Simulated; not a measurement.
# How long does r²SCAN take for BSiH2O3Br?

BSiH2O3Br (SMILES O=[Si](O)OBBr) has 8 atoms, and is taken here as neutral and with spin multiplicity 1. A run at the r²SCAN-D4/def2-SVP level (116 basis functions) took 2.5 s, on 2 threads of an Intel Xeon Platinum 8259CL (Cascade Lake). Every run below took under ten seconds.

Neighbour distances include: B–Br 1.89 Å, Si–O 1.50 to 1.61 Å, B–O 1.31 Å, O–H 0.96 Å. Single points, computed with an electronic-structure code. Hardware for each run: 2 threads of an Intel Xeon Platinum 8259CL (Cascade Lake).

| Method | Basis | Energy (hartree) | HOMO–LUMO gap (eV) | Wall time | Notes |
| --- | --- | --- | --- | --- | --- |
| r²SCAN-D4 | def2-SVP (116 functions) | −3114.78186 | 5.56 | 2.5 s | no search from other starts |
| HF | STO-3G (49 functions) | −3077.40077 | – | 0.40 s |  |

No ratio is drawn from the two times, since the runs differ in settings.

The r²SCAN-D4/def2-SVP run was launched with `dft run input.yaml --threads 2 --pin off --max-ram 4350MiB --events-out events.jsonl --progress --plain --runs-dir runs`.

Each time is the wall time of a single run on a shared host, where other jobs can slow it. The times of the program are those of a development build of December 2026. Unless noted, its times include a search for a lower state from other starts. The results hold for the settings shown, and need not be converged.
